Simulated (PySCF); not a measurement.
# The cost of calculations on C4H4F2O

C4H4F2O (SMILES C=COC=C(F)F) has 11 atoms, and is taken here as neutral and with spin multiplicity 1. An NMR calculation at the HSE06/pcSseg-1 level (139 basis functions) needed 22 s in PySCF, on 1 thread of an Arm Neoverse V1.

Neighbour distances: C–F 1.33 Å, C–O 1.35 to 1.36 Å, C–C 1.32 to 1.33 Å, C–H 1.07 to 1.08 Å. NMR calculations, run with PySCF 2.14.0 (with in-house routines). Settings: pcSseg-1 (139 functions); density fitting. Each run used 1 thread of an Arm Neoverse V1.
- HSE06 (also field gradients): 22 s; mean C shielding 54.3 ppm, mean H shielding 26.25 ppm, HOMO–LUMO gap 5.96 eV
- PBE0 (also field gradients): 12 s; mean C shielding 55.3 ppm, mean H shielding 26.24 ppm, HOMO–LUMO gap 6.74 eV
- mPW1PW91 (continuum solvent, acetonitrile): 21 s; mean C shielding 53.7 ppm, mean H shielding 25.98 ppm, HOMO–LUMO gap 6.80 eV

No ratio to HSE06 is drawn for PBE0 or mPW1PW91, since the runs differ in settings.

Times are wall-clock times, each measured once on a host shared with other jobs, which makes it rough. The results hold for the settings shown, and need not be converged.
